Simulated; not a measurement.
# What HF and r²SCAN cost for NHO3

NHO3 (SMILES N1OOO1) has 5 atoms, and is taken here as neutral and with spin multiplicity 1. A run at the r²SCAN-D4/def2-SVP level (61 basis functions) finished in 1.2 s, on 1 thread of an Arm Neoverse V1. Every run below took under ten seconds.

Neighbour distances: O–O 1.43 Å, N–O 1.44 Å, N–H 1.03 Å. Single points, run with an electronic-structure code. Each run used 1 thread of an Arm Neoverse V1.

| Method | Basis | Energy (hartree) | Wall time | Notes |
| --- | --- | --- | --- | --- |
| r²SCAN-D4 | def2-SVP (61 functions) | −280.31873 | 1.2 s | no search from other starts |
| HF | STO-3G (21 functions) | −275.68228 | 0.10 s |  |

No ratio is drawn from the two times, since the runs differ in settings.

The r²SCAN-D4/def2-SVP run was launched with `dft run input.yaml --threads 1 --pin off --max-ram 2610MiB --events-out events.jsonl --progress --plain --runs-dir runs`.

Each time is the wall time of a single run on a host shared with other jobs, which makes it rough. The times of the program are those of a development build of December 2026. Unless noted, its times include a search for a lower state from other starts. Results belong to these settings; their convergence is not shown here.
